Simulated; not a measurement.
BGe2H4F at 2 levels of theory: results, times and hardware

BGe2H4F has 8 atoms, and is taken here as neutral and with spin multiplicity 1. A run at the r²SCAN-D4/def2-SVP level (112 basis functions) needed 1.1 s, on 2 threads of an Intel Xeon 6975P-C (Granite Rapids). Every run below took under ten seconds.

Neighbour distances include: Ge–Ge 2.98 Å, Ge–F 1.83 Å, B–Ge 1.95 to 2.25 Å, Ge–H 1.54 to 1.55 Å. Single points, run with an electronic-structure code. Each one ran with 2 threads of an Intel Xeon 6975P-C (Granite Rapids).

Method     Basis                     Energy (hartree)  HOMO–LUMO gap (eV)  Wall time  Notes
r²SCAN-D4  def2-SVP (112 functions)  −4280.38485       1.45                1.1 s      no search from other starts
HF         STO-3G (50 functions)     −4228.15231       –                   0.22 s

No cost ratio is given, since the runs differ in settings.

The r²SCAN-D4/def2-SVP run was launched with:
    dft run input.yaml --threads 2 --pin off --max-ram 4350MiB --events-out events.jsonl --progress --plain --runs-dir runs

Each time is the wall time of a single run on a shared host, where other jobs can slow it. The program was a development build of December 2026, and later builds may differ in speed. Unless noted, its times include a search for a lower state from other starts. The results hold for the settings shown, and need not be converged.
